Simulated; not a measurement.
# The cost of calculations on CH3BClFOSi

CH3BClFOSi (SMILES FB1OC1[SiH2]Cl) has 9 atoms, and is taken here as neutral and with spin multiplicity 1. A run at the CCSD(T)/def2-TZVPP level (250 basis functions) took 3.1 min, on 4 threads of an Arm Neoverse V1. Every run below took under five minutes.

Neighbour distances include: Si–Cl 2.05 Å, Si–C 1.86 Å, B–F 1.30 Å, C–O 1.55 Å. Single points, computed with an electronic-structure code. Each run used 4 threads of an Arm Neoverse V1.

| Method | Basis | Energy (hartree) | Correlation energy (hartree) | HOMO–LUMO gap (eV) | Dipole (D) | Wall time | Notes |
| --- | --- | --- | --- | --- | --- | --- | --- |
| PBE-D4 | def2-TZVPP (250 functions) | −989.15213 | – | 5.75 | 1.63 | 2.6 s | also forces |
| r²SCAN-D4 | def2-TZVPP (250 functions) | −989.57671 | – | 6.37 | 1.73 | 6.0 s | also forces |
| B3LYP-D4 | def2-TZVPP (250 functions) | −989.79846 | – | 7.67 | 1.79 | 5.5 s | also forces |
| PBE0-D4 | def2-TZVPP (250 functions) | −989.22225 | – | 8.13 | – | 3.7 s |  |
| ωB97X-V | def2-TZVPP (250 functions) | −989.55667 | – | 12.67 | – | 9.0 s |  |
| B2PLYP | def2-TZVPP (250 functions) | −989.33872 | – | – | – | 6.5 s | 14 frozen orbitals |
| MP2 | def2-QZVPP (458 functions) | −988.42172 | −1.12783 | – | – | 24 s | 14 frozen orbitals |
| CCSD(T) | def2-TZVPP (250 functions) | −988.38092 | −1.11968 | – | – | 3.1 min | 14 frozen orbitals |

On like hardware and at like settings, r²SCAN-D4/def2-TZVPP took about 2.3 times as long as PBE-D4/def2-TZVPP, and B3LYP-D4/def2-TZVPP about 2.1 times. No ratio to PBE-D4/def2-TZVPP is drawn for the other higher levels, since the runs differ in settings.

The CCSD(T)/def2-TZVPP run was launched with `dft run in.yaml --threads 4 --pin off --events-out ev --progress --plain --max-ram 10444MiB`.

Times are wall-clock times, each measured once on a shared host, where other jobs can slow it. The program was a development build of December 2026, and later builds may differ in speed. Unless noted, its times include a search for a lower state from other starts. Results belong to these settings; their convergence is not shown here.
